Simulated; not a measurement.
The cost of calculations on CH3FOSSi

CH3FOSSi (SMILES OC1(F)[SiH2]S1) has 8 atoms, and is taken here as neutral and with spin multiplicity 3, which need not be its ground state. A run at the HSE06/6-31G* level (84 basis functions) needed 9.5 s, on 2 threads of an Arm Neoverse V1. Every run below took under five minutes.

Neighbour distances include: Si–S 2.10 Å, C–S 1.88 Å, Si–C 1.85 Å, C–F 1.37 Å. Single points, computed with an electronic-structure code. Each one ran with 2 threads of an Arm Neoverse V1.

Method         Basis                        Energy (hartree)  Dipole (D)  Wall time  Notes
revPBE-D3(BJ)  aug-pcseg-2 (307 functions)  −902.42513        1.17        1.8 min    restricted open-shell; also forces
wPBEh          cc-pVTZ-DK (200 functions)   −904.00309        –           25 s       unrestricted; density fitting

No ratio is drawn from the two times, since the runs differ in settings.

Another geometry was used too. Neighbour distances include: Si–S 1.74 Å, C–S 1.60 Å, Si–C 1.62 Å, C–O 1.23 Å. No bond of normal length joins CH3OSSi and F, which come within 1.95 Å. The geometry need not be a minimum. Single point, run with an electronic-structure code. Settings: 6-31G* (84 functions); unrestricted. HSE06 took 9.5 s on 2 threads of an Arm Neoverse V1. Result: energy −901.72782 hartree.

The HSE06/6-31G* run was launched with:
    dft run in.yaml --threads 2 --pin off --events-out ev --progress --plain --max-ram 4352MiB

Times are wall-clock times, each measured once on a shared host, where other jobs can slow it. The program was a development build of December 2026, and later builds may differ in speed. Unless noted, its times include a search for a lower state from other starts. The results hold for the settings shown, and need not be converged.
